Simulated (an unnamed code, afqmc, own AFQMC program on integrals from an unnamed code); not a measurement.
# HfOCl: results and run times by method

HfOCl has 3 atoms, and is taken here as neutral and with spin multiplicity 4, which need not be its ground state. A run at the CCSDT(Q)/def2-SVP level (64 basis functions) finished in 55 s in the unnamed code, on one NVIDIA H100 GPU and 2 threads of an AMD EPYC 7R13 (Zen 3).

Neighbour distances: Hf–Cl 2.35 Å, Hf–O 1.74 Å. Single points, computed with the unnamed code. Settings: def2-SVP (64 functions); unrestricted; core potential.

| Method | Energy (hartree) | Correlation energy (hartree) | Wall time | Hardware | Notes |
| --- | --- | --- | --- | --- | --- |
| BLYP | −583.12961 | – | 21 s | 1 thread, AMD EPYC 7R13 (Zen 3) |  |
| PBE | −582.91430 | – | 22 s | 1 thread, AMD EPYC 7R13 (Zen 3) |  |
| r²SCAN | −583.11419 | – | 46 s | 1 thread, AMD EPYC 7R13 (Zen 3) |  |
| HF | −581.59490 | – | 5.5 s | 1 thread, AMD EPYC 7R13 (Zen 3) |  |
| B3LYP | −583.17944 | – | 7.5 s | 1 thread, AMD EPYC 7R13 (Zen 3) |  |
| PBE0 | −582.90580 | – | 7.5 s | 1 thread, AMD EPYC 7R13 (Zen 3) |  |
| ωB97M-V | −583.01825 | – | 33 s | 1 thread, AMD EPYC 7R13 (Zen 3) |  |
| B2PLYP | −582.75751 | – | 14 s | 1 thread, AMD EPYC 7R13 (Zen 3) | 10 frozen orbitals |
| RPA@PBE | −582.13116 | −0.62718 | 24 s | 1 thread, AMD EPYC 7R13 (Zen 3) | 10 frozen orbitals |
| CCSD(T) | −581.95898 | −0.36408 | 87 s | 1 thread, AMD EPYC 7R13 (Zen 3) | 10 frozen orbitals |
| CCSDT(Q) | −581.96163 | −0.36673 | 55 s | 1 × NVIDIA H100 + 2 threads, AMD EPYC 7R13 (Zen 3) | 10 frozen orbitals |

No ratio to PBE is drawn for the higher levels, because of different hardware or searches for a lower state. CCSDT(Q) lies 2.65 millihartree below CCSD(T). The T1 diagnostic reaches 0.045, so coupled cluster is less dependable here than usual.

Another geometry was used too. Neighbour distances: Hf–Cl 2.37 Å, Hf–O 2.00 Å. Single point, computed with afqmc (an in-house AFQMC program). Settings: def2-TZVP (108 functions); unrestricted; 17 correlated electrons; integrals made beforehand; AFQMC/CISD (phaseless, with the CISD trial state; statistical error 0.22 millihartree). Result: energy −582.39296 hartree.

Neighbour distances at the start: Hf–Cl 2.24 Å, Hf–O 1.73 Å. Geometry optimisation, computed with the unnamed code. Settings: def2-SVP (64 functions); unrestricted; core potential. PBE0 took 69 s on one NVIDIA H100 GPU and 1 thread of an AMD EPYC 7R13 (Zen 3). Result: energy −582.94208 hartree, dipole 1.54 D.

The CCSDT(Q)/def2-SVP run was launched with `dft run in.yaml --threads 2 --pin off --events-out ev --progress --plain --max-ram 24576MiB --backend cuda --devices 0, --max-vram 18GiB`.

Each time is the wall time of a single run on a shared host, where other jobs can slow it. Other jobs may have used the GPU too. The times of the unnamed code are those of a development build of December 2026. Unless noted, its times include a search for a lower state from other starts. Results belong to these settings; their convergence is not shown here.
